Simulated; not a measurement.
# CrRu2Ga at 2 levels of theory: results, times and hardware

The system is a crystal of composition CrRu2Ga. A relaxation of cell and atoms at the r²SCAN level (4 atoms, 14×14×14 k mesh) took 6.9 min, on 1 thread of an Arm Neoverse V1.

Starting cell: 4 atoms, space group Fm-3m, edges of 4.238 Å, angles of 60°, 13.45 Å³ per atom. Relaxations of cell and atoms, computed with an electronic-structure code. Further output: populations. Settings: a 14×14×14 k mesh; spin-polarised. Hardware for each run: 1 thread of an Arm Neoverse V1.

| Method | Basis | Relaxed volume (Å³/atom) | Gap (eV) | Net moment (μB) | Wall time |
| --- | --- | --- | --- | --- | --- |
| PBE | PAW, 420 eV | 13.44 | none | 1.16 | 1.8 min |
| r²SCAN | PAW, 500 eV | 13.24 | none | 1.29 | 6.9 min |

No ratio is drawn from the two times, since the runs differ in settings.

The r²SCAN run was launched with `dft run input.yaml --threads 1 --pin off --max-ram 2560MiB --backend cpu --events-out ev --progress --plain --runs-dir out`.

Each time is the wall time of a single run on a shared host, where other jobs can slow it. The times of the program are those of a development build of December 2026. With spin, its times can include a search for a lower state. Some runs may not have reached the lowest state. The results hold for the settings shown, and need not be converged.
